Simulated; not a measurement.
# The cost of calculations on SiHSF

SiHSF (SMILES FS#[SiH]) has 4 atoms, and is taken here as neutral and with spin multiplicity 1. A run at the r²SCAN-D4/def2-SVP level (55 basis functions) took 0.62 s, on 2 threads of an Arm Neoverse V2.

Neighbour distances: Si–S 2.16 Å, S–F 1.69 Å, Si–H 1.48 Å. Single points, run with an electronic-structure code. Each run used 2 threads of an Arm Neoverse V2.

| Method | Basis | Energy (hartree) | Wall time | Notes |
| --- | --- | --- | --- | --- |
| r²SCAN-D4 | def2-SVP (55 functions) | −787.67297 | 0.62 s | no search from other starts |
| HF | STO-3G (24 functions) | −777.31862 | 0.08 s |  |

No ratio is drawn from the two times, since the runs differ in settings.

The r²SCAN-D4/def2-SVP run was launched with `dft run input.yaml --threads 2 --pin off --max-ram 4350MiB --events-out events.jsonl --progress --plain --runs-dir runs`.

Each time is the wall time of a single run on a shared host, where other jobs can slow it. The times of the program are those of a development build of December 2026. Unless noted, its times include a search for a lower state from other starts. The results hold for the settings shown, and need not be converged.
